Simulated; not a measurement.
# In32CO48: results and run times by method

The system is a supercell of composition In32CO48 with a charge of +1 per cell. A run at the HSE06 level (81 atoms, 1×1×1 k mesh) took 6.0 min, on 8 threads of an Arm Neoverse V2, building on an earlier run.

Cell: 81 atoms, edges of 10.289 Å, angles of 90°, 13.45 Å³ per atom. Single points with forces, run with an electronic-structure code. Settings: spin-polarised; total moment held. Each one ran with 8 threads of an Arm Neoverse V2.

| Method | Basis | k mesh | Gap (eV) | Largest force (eV/Å) | Net moment (μB) | Wall time | Notes |
| --- | --- | --- | --- | --- | --- | --- | --- |
| PBE | PAW (an earlier set), 420 eV | 2×2×2 shifted | 0.64 | 0.146 | 1.00 | 3.7 min | started from an earlier run; also populations, field gradients and analysis of states |
| r²SCAN | PAW (an earlier set), 500 eV | 1×1×1 | 1.49 | 0.182 | 1.00 | 45 s |  |
| HSE06 | PAW (an earlier set), 420 eV | 1×1×1 | 2.02 | 0.373 | 1.00 | 6.0 min | started from an earlier run; also populations, field gradients and analysis of states |

No ratio to PBE is drawn for r²SCAN or HSE06, since the runs differ in settings. At one k point in this cell, the results of HSE06 may be off.

The HSE06 run was launched with `dft run input.yaml --threads 8 --pin off --max-ram 19783MiB --backend cpu --events-out ev --progress --plain --runs-dir out`.

Times are wall-clock times, each measured once on a host shared with other jobs, which makes it rough. The times of the program are those of a development build of December 2026. With spin, its times can include a search for a lower state. Gaps lie between the cell's highest filled and lowest empty level on the k mesh. The results hold for the settings shown, and need not be converged.
